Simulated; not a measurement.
# The cost of calculations on C4H2Li

C4H2Li has 7 atoms, and is taken here as neutral and with spin multiplicity 2. A run at the r²SCAN-D4/def2-SVP level (75 basis functions) finished in 5.7 s, on 1 thread of an Arm Neoverse V1. Every run below took under ten seconds.

Neighbour distances: C–C 1.22 to 1.44 Å, Li–C 2.11 to 2.55 Å, C–H 1.08 to 1.09 Å. Single points, run with an electronic-structure code. Settings: unrestricted. Each run used 1 thread of an Arm Neoverse V1.
- r²SCAN-D4 (def2-SVP, 75 functions; no search from other starts): 5.7 s; energy −160.73251 hartree
- HF (STO-3G, 27 functions): 0.85 s; energy −157.87963 hartree

No cost ratio is given, since the runs differ in settings. ⟨S²⟩ of the unrestricted determinant reaches 1.39, against 0.75 for a pure spin state.

The r²SCAN-D4/def2-SVP run was launched with `dft run input.yaml --threads 1 --pin off --max-ram 2610MiB --events-out events.jsonl --progress --plain --runs-dir runs`.

Each time is the wall time of a single run on a host shared with other jobs, which makes it rough. The times of the program are those of a development build of December 2026. Unless noted, its times include a search for a lower state from other starts. The results hold for the settings shown, and need not be converged.
